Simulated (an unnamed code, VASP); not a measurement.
# CdTe: results and run times by method

The system is a crystal of composition CdTe. A run at the HSE06 level (4 atoms, 6×6×2 k mesh) took 59 min in VASP, with 1 MPI rank on an Intel Xeon 6975P-C (Granite Rapids).

Cell: 4 atoms, space group P6_3/mmc, edges of 4.315, 4.315 and 7.071 Å, angles of 90°, 90° and 120°, 28.50 Å³ per atom. Single points with forces and stress, run with VASP 6.6.1. Settings: plane waves to 520 eV with PAW (Cd, Te); no spin polarisation.

| Method | k mesh | Gap (eV) | Pressure (GPa) | Wall time | Hardware |
| --- | --- | --- | --- | --- | --- |
| PBE | 6×6×4 | none | 1.3 | 77 s | 1 MPI rank, Intel Xeon Platinum 8259CL (Cascade Lake) |
| r²SCAN | 6×6×4 | none | 0.2 | 4.3 min | 1 MPI rank, Intel Xeon Platinum 8259CL (Cascade Lake) |
| HSE06 | 6×6×2 | none | −0.3 | 59 min | 1 MPI rank, Intel Xeon 6975P-C (Granite Rapids) |

At the same numerical settings on the same kind of machine, r²SCAN took about 3.4 times as long as PBE. No ratio to PBE is drawn for HSE06, since the runs differ in hardware and settings. The times of r²SCAN and HSE06 include a first step with PBE, which took 59 s and 13 s.

The cell is the same as above. Single points, run with the unnamed code. Settings: no spin polarisation.

| Method | Basis | k mesh | Gap (eV) | Pressure (GPa) | Hardware | Notes |
| --- | --- | --- | --- | --- | --- | --- |
| PBE | PAW, 420 eV | 6×6×4 | none | 1.1 | 4 threads, Intel Xeon Platinum 8259CL (Cascade Lake) | also forces and stress |
| r²SCAN | PAW, 500 eV | 6×6×4 | none | – | 4 threads, Arm Neoverse V1 | also bands on a path and Wannier functions |
| HSE06 | PAW, 420 eV | 6×6×2 | none | −0.3 | 4 threads, Intel Xeon Platinum 8259CL (Cascade Lake) | also forces, stress and fields on a grid |

No ratio to PBE is drawn for r²SCAN or HSE06, since the runs differ in hardware or settings.

Starting cell: 4 atoms, space group P6_3/mmc, edges of 4.356, 4.356 and 7.097 Å, angles of 90°, 90° and 120°, 29.15 Å³ per atom. Relaxation of cell and atoms, run with VASP 6.6.1. Settings: plane waves to 600 eV with PAW (Cd, Te); a 6×6×4 k mesh; no spin polarisation. r²SCAN took 9.2 min with 1 MPI rank on an Intel Xeon 6975P-C (Granite Rapids). Result: relaxed volume 28.58 Å³/atom, no gap.

The time of r²SCAN includes a first step with PBE, which took 24 s.

Each step of the HSE06 (VASP) run was launched with `mpirun -np 1 vasp_std > vasp.out`.

Each time is the wall time of a single run on a shared host, where other jobs can slow it. Results belong to these settings; their convergence is not shown here.
